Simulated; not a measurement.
# What HF and r²SCAN cost for CH3FNO

CH3FNO has 7 atoms, and is taken here as neutral and with spin multiplicity 2. A run at the r²SCAN-D4/def2-SVP level (71 basis functions) took 2.8 s, on 1 thread of an Arm Neoverse V1.

Neighbour distances: C–F 1.38 Å, C–O 1.20 Å, N–H 1.01 Å. No bond of normal length joins CFO and NH3, which come within 1.88 Å. Single points, computed with an electronic-structure code. Settings: unrestricted. Each run used 1 thread of an Arm Neoverse V1.
- r²SCAN-D4 (def2-SVP, 71 functions; no search from other starts): 2.8 s; energy −269.32187 hartree
- HF (STO-3G, 23 functions): 0.16 s; energy −264.64982 hartree

No cost ratio is given, since the runs differ in settings.

The r²SCAN-D4/def2-SVP run was launched with `dft run input.yaml --threads 1 --pin off --max-ram 2610MiB --events-out events.jsonl --progress --plain --runs-dir runs`.

Each time is the wall time of a single run on a shared host, where other jobs can slow it. The times of the program are those of a development build of December 2026. Unless noted, its times include a search for a lower state from other starts. Results belong to these settings; their convergence is not shown here.
